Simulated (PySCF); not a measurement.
# CAlF2N at 2 levels of theory: results, times and hardware

The system is CAlF2N in a periodic box. A run at the G₀W₀@PBE0 level (5 atoms, 1×1×1 k mesh) needed 13 s in PySCF, on 2 threads of an Arm Neoverse V1, building on an earlier run. Every run below took under a minute.

Cell: 5 atoms, edges of 13.000, 13.000 and 12.000 Å, angles of 90°. Single points, computed with PySCF 2.14.0. Settings: Gaussian basis def2-svp (all-electron); a 1×1×1 k mesh; no spin polarisation; integrals read from an earlier run. Each run used 2 threads of an Arm Neoverse V1.
- RPA@PBE (9 frozen bands; time includes a second solve with a finite-size correction): 18 s; correlation energy −5.531 eV/atom
- G₀W₀@PBE0 (9 frozen bands): 13 s; gap 13.50 eV

No ratio is drawn from the two times, because of a start from an earlier run. The 13.50 eV of G₀W₀@PBE0 is a quasiparticle gap; its starting point has 8.61 eV.

The G₀W₀@PBE0 run was launched with `OMP_NUM_THREADS=2 python -u run.py > log`.

Each time is the wall time of a single run on a host shared with other jobs, which makes it rough. Gaps lie between the cell's highest filled and lowest empty level on the k mesh. Results belong to these settings; their convergence is not shown here.
